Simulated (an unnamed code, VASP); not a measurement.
# NaSb3Te2 at 2 levels of theory: results, times and hardware

The system is a crystal of composition NaSb3Te2. A relaxation of cell and atoms at the r²SCAN+rVV10 level (6 atoms, 6×6×6 k mesh) took 2.6 h in VASP, with 1 MPI rank on an AMD EPYC (Zen 5).

Starting cell: 6 atoms, space group Imm2, edges of 6.294 Å, angles of 109.9°, 101.8° and 117°, 31.43 Å³ per atom. Relaxation of cell and atoms, computed with VASP 6.6.1. Settings: plane waves to 550 eV with PAW (Na_pv, Sb, Te); a 6×6×6 k mesh; no spin polarisation. r²SCAN+rVV10 took 2.6 h with 1 MPI rank on an AMD EPYC (Zen 5). Result: relaxed volume 32.60 Å³/atom, no gap.

The time of r²SCAN+rVV10 includes a first relaxation with PBE, which took 24 min.

Starting cell: 6 atoms, space group Imm2, edges of 6.539 Å, angles of 122.2°, 116.5° and 91.3°, 33.18 Å³ per atom. Relaxation of cell and atoms, computed with the unnamed code. Further output: fields on a grid. Settings: plane waves to 420 eV with PAW; a 4×4×4 k mesh; no spin polarisation; PBEsol. Result: relaxed volume 31.43 Å³/atom, no gap.

Each step of the r²SCAN+rVV10 run was launched with `mpirun -np 1 vasp_std > vasp.out`.

Each time is the wall time of a single run on a shared host, where other jobs can slow it. The unnamed code was a development build of December 2026. The results hold for the settings shown, and need not be converged.
